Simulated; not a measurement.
C4H6F4 at 8 levels of theory: results, times and hardware

C4H6F4 has 14 atoms, and is taken here with a charge of +1 and with spin multiplicity 2. A run at the CCSD(T)/def2-TZVPP level (332 basis functions) finished in 4.5 min, on one NVIDIA H100 GPU and 2 threads of an AMD EPYC 7R13 (Zen 3).

Neighbour distances: C–F 1.36 to 1.37 Å, C–C 1.50 to 1.52 Å, C–H 1.09 Å. Single points, run with an electronic-structure code. Settings: unrestricted. Each one ran with one NVIDIA H100 GPU and 2 threads of an AMD EPYC 7R13 (Zen 3).

Method     Basis                       Energy (hartree)  Correlation energy (hartree)  Wall time  Notes
PBE-D4     def2-TZVPP (332 functions)  −554.68560        –                             18 s
r²SCAN-D4  def2-TZVPP (332 functions)  −554.99951        –                             24 s
B3LYP-D4   def2-TZVPP (332 functions)  −555.24982        –                             15 s
PBE0-D4    def2-TZVPP (332 functions)  −554.67324        –                             15 s
ωB97M-V    def2-TZVPP (332 functions)  −555.05320        –                             28 s
B2PLYP     def2-TZVPP (332 functions)  −554.86795        –                             24 s       8 frozen orbitals
MP2        def2-QZVPP (636 functions)  −554.33608        −1.79272                      46 s       8 frozen orbitals
CCSD(T)    def2-TZVPP (332 functions)  −554.27318        −1.75395                      4.5 min    8 frozen orbitals

No ratio to PBE-D4/def2-TZVPP is drawn for the higher levels, because of different settings or searches for a lower state.

The CCSD(T)/def2-TZVPP run was launched with:
    dft run in.yaml --threads 2 --pin off --events-out ev --progress --plain --max-ram 32768MiB --backend cuda --devices 0, --max-vram 18GiB

Times are wall-clock times, each measured once on a host shared with other jobs, which makes it rough. Other jobs may have used the GPU too. The program was a development build of December 2026, and later builds may differ in speed. Unless noted, its times include a search for a lower state from other starts. Results belong to these settings; their convergence is not shown here.
